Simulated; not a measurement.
# Timings for CH4AlBSn: HF and r²SCAN

CH4AlBSn has 8 atoms, and is taken here as neutral and with spin multiplicity 1. A run at the r²SCAN-D4/def2-SVP level (92 basis functions) finished in 6.3 s, on 1 thread of an AMD EPYC (Zen 3). Every run below took under ten seconds.

Neighbour distances include: Al–Sn 2.54 Å, Sn–C 2.27 Å, Al–C 2.18 Å, Al–B 2.37 Å. Single points, run with an electronic-structure code. Each one ran with 1 thread of an AMD EPYC (Zen 3).
- r²SCAN-D4 (def2-SVP, 92 functions; no search from other starts; core potential): 6.3 s; energy −521.92953 hartree
- HF (STO-3G, 50 functions): 2.7 s; energy −6266.29260 hartree

No cost ratio is given, since the runs differ in settings.

The r²SCAN-D4/def2-SVP run was launched with `dft run input.yaml --threads 1 --pin off --max-ram 2610MiB --events-out events.jsonl --progress --plain --runs-dir runs`.

Times are wall-clock times, each measured once on a host shared with other jobs, which makes it rough. The program was a development build of December 2026, and later builds may differ in speed. Unless noted, its times include a search for a lower state from other starts. Results belong to these settings; their convergence is not shown here.
